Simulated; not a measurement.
# TlF: results and run times by method

The system is a crystal of composition TlF. A run at the G₀W₀@PBE level (4 atoms, 6×6×2 k mesh) finished in 20 min, on 2 threads of an Arm Neoverse V2.

Cell: 4 atoms, space group P6_3/mmc, edges of 3.775, 3.775 and 6.964 Å, angles of 90°, 90° and 120°, 21.49 Å³ per atom. Single points, run with an electronic-structure code. Settings: no spin polarisation.

| Method | Basis | k mesh | Gap (eV) | Pressure (GPa) | Wall time | Hardware | Notes |
| --- | --- | --- | --- | --- | --- | --- | --- |
| PBE | PAW, 420 eV | 12×12×4 | 2.11 | 2.2 | 3.0 s | 2 threads, Arm Neoverse V2 | also forces, stress and bands on a path |
| r²SCAN | PAW, 500 eV | 6×6×4 | 2.50 | 0.0 | 3.0 s | 2 threads, Arm Neoverse V2 | also forces and stress |
| HSE06 | PAW, 420 eV | 6×6×2 | 3.15 | 1.8 | 27 s | 4 threads, Arm Neoverse V2 | also forces, stress and bands on a path |
| HSE06 | PAW, 420 eV | 6×6×4 | 3.14 | 1.7 | 4.8 min | 2 threads, Intel Xeon at 2.5 GHz (Skylake/Cascade Lake) | also forces, stress and bands on a path |
| PBE0 | PAW, 420 eV | 6×6×4 | 3.81 | 1.5 | 5.0 min | 2 threads, Intel Xeon at 2.5 GHz (Skylake/Cascade Lake) | also forces, stress and bands on a path |
| G₀W₀@HSE06 | PAW, 420 eV | 6×6×2 | 3.83 | – | 8.5 min | 2 threads, Arm Neoverse V2 | 323 empty bands; screening to 140 eV; contour deformation |
| G₀W₀@LDA | PAW, 420 eV | 6×6×2 | 3.29 | – | 3.3 min | 2 threads, Arm Neoverse V2 | 323 empty bands; screening to 140 eV; contour deformation |
| G₀W₀@PBE | PAW, 420 eV | 6×6×2 | 3.31 | – | 20 min | 2 threads, Arm Neoverse V2 | 594 empty bands; screening to 210 eV; contour deformation |

No ratio to PBE is drawn for the higher levels, since the runs differ in hardware or settings. The 3.83 eV of G₀W₀@HSE06 is a quasiparticle gap; its starting point has 3.15 eV.

The starting cell is the same as above. Relaxation of cell and atoms, run with an electronic-structure code. Settings: plane waves to 420 eV with PAW; a 6×6×2 k mesh; no spin polarisation. HSE06 took 4.9 min on 2 threads of an Intel Xeon at 2.5 GHz (Skylake/Cascade Lake). Result: relaxed volume 22.60 Å³/atom, gap 3.24 eV.

Starting cell: 4 atoms, space group P6_3/mmc, edges of 3.889, 3.889 and 7.015 Å, angles of 90°, 90° and 120°, 22.97 Å³ per atom. Relaxations of cell and atoms, run with an electronic-structure code. Settings: a 12×12×4 k mesh; no spin polarisation. Each run used 2 threads of an Intel Xeon at 2.5 GHz (Skylake/Cascade Lake).

| Method | Basis | Relaxed volume (Å³/atom) | Gap (eV) | Wall time | Notes |
| --- | --- | --- | --- | --- | --- |
| PBEsol | PAW, 420 eV | 21.01 | 1.90 | 37 s |  |
| r²SCAN | PAW, 500 eV | 21.49 | 2.50 | 76 s | also fields on a grid |

No ratio is drawn from the two times, since the runs differ in settings.

The G₀W₀@PBE run was launched with `dft run input.yaml --threads 2 --pin off --max-ram 3686MiB --backend cpu --events-out ev --progress --plain --runs-dir out`.

Times are wall-clock times, each measured once on a host shared with other jobs, which makes it rough. The times of the program are those of a development build of December 2026. Gaps are read on the k mesh, which can miss the band edges. Results belong to these settings; their convergence is not shown here.
